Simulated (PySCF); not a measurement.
# The cost of calculations on C9H8S

C9H8S (SMILES Cc1csc2ccccc12) has 18 atoms, and is taken here as neutral and with spin multiplicity 1. A run at the B3LYP/def2-SVP level (184 basis functions) needed 22 s in PySCF, on 1 thread of an Intel Xeon Platinum 8375C (Ice Lake). Every run below took under a minute.

Neighbour distances: C–S 1.73 to 1.74 Å, C–C 1.35 to 1.49 Å, C–H 1.07 to 1.09 Å. NMR calculation, run with PySCF 2.14.0 (with in-house routines). Settings: pcSseg-1 (217 functions); density fitting; continuum solvent, benzene. mPW1PW91 took 49 s on 1 thread of an Intel Xeon Platinum 8375C (Ice Lake). Result: mean C shielding 64.8 ppm, mean H shielding 25.88 ppm, HOMO–LUMO gap 5.51 eV.

The geometry is the same as above. Single point, computed with PySCF 2.14.0 (with in-house routines). Settings: def2-SVP (184 functions); density fitting; continuum solvent, benzene. B3LYP took 22 s on 1 thread of an Intel Xeon Platinum 8375C (Ice Lake). Result: energy −745.61701 hartree, HOMO–LUMO gap 5.16 eV, dipole 1.05 D.

Times are wall-clock times, each measured once on a host shared with other jobs, which makes it rough. Results belong to these settings; their convergence is not shown here.
